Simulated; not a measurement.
# GaP2H: results and run times by method

GaP2H has 4 atoms, and is taken here with a charge of +1 and with spin multiplicity 4, which need not be its ground state. A run at the CCSD/cc-pVDZ level (68 basis functions) needed 44 s, on 1 thread of an Arm Neoverse V2.

Neighbour distances: Ga–P 2.39 Å, P–P 1.99 Å, Ga–H 1.62 Å. Single points, computed with an electronic-structure code. Settings: cc-pVDZ (68 functions). Each one ran with 1 thread of an Arm Neoverse V2.

| Method | Energy (hartree) | Correlation energy (hartree) | Wall time | Notes |
| --- | --- | --- | --- | --- |
| PBE | −2607.10026 | – | 49 s | unrestricted |
| r²SCAN | −2607.63671 | – | 1.8 min | unrestricted; also forces |
| HF | −2604.91322 | – | 23 s | unrestricted |
| B3LYP | −2607.78802 | – | 66 s | unrestricted |
| CAM-B3LYP | −2607.82504 | – | 26 s | unrestricted |
| ωB97X-V | −2607.40163 | – | 82 s | unrestricted |
| B2PLYP | −2607.02377 | – | 37 s | 24 frozen orbitals; unrestricted |
| RPA@PBE | −2605.30099 | −0.46243 | 57 s | 24 frozen orbitals; unrestricted |
| CCSD | −2605.16810 | −0.26650 | 44 s | 24 frozen orbitals; restricted open-shell; also forces |

No ratio to PBE is drawn for the higher levels, because of different settings or searches for a lower state.

The CCSD run was launched with `dft run in.yaml --threads 1 --pin off --events-out ev --progress --plain --max-ram 2393MiB`.

Times are wall-clock times, each measured once on a shared host, where other jobs can slow it. The times of the program are those of a development build of December 2026. Unless noted, its times include a search for a lower state from other starts. The results hold for the settings shown, and need not be converged.
